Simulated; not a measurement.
# What r²SCAN and CCSD(T) cost for CH2NSe

CH2NSe (SMILES C=N[Se]) has 5 atoms, and is taken here as neutral and with spin multiplicity 2. A run at the CCSD(T)/def2-SVP level (70 basis functions) needed 14 s, on 1 thread of an Arm Neoverse V2.

Neighbour distances: N–Se 1.74 Å, C–N 1.26 Å, C–H 1.10 Å. Single points, run with an electronic-structure code. Settings: unrestricted. Each run used 1 thread of an Arm Neoverse V2.

| Method | Basis | Energy (hartree) | Correlation energy (hartree) | Wall time | Notes |
| --- | --- | --- | --- | --- | --- |
| MP2 | def2-TZVPP (138 functions) | −2493.90331 | −0.59841 | 12 s | 11 frozen orbitals |
| CCSD(T) | def2-SVP (70 functions) | −2493.44394 | −0.54898 | 14 s | 11 frozen orbitals |

No ratio is drawn from the two times, since the runs differ in settings. ⟨S²⟩ of the unrestricted determinant reaches 0.92, against 0.75 for a pure spin state.

Another geometry was used too. Neighbour distances: N–Se 1.70 Å, C–N 1.26 Å, C–H 1.08 to 1.09 Å. Single point, run with an electronic-structure code. Settings: def2-SVP (70 functions); unrestricted; no search from other starts. r²SCAN-D4 took 3.3 s on 1 thread of an Arm Neoverse V2. Result: energy −2495.12779 hartree.

The CCSD(T)/def2-SVP run was launched with `dft run input.yaml --threads 1 --pin off --max-ram 2610MiB --events-out events.jsonl --progress --plain --runs-dir runs`.

Each time is the wall time of a single run on a shared host, where other jobs can slow it. The times of the program are those of a development build of December 2026. Unless noted, its times include a search for a lower state from other starts. Results belong to these settings; their convergence is not shown here.
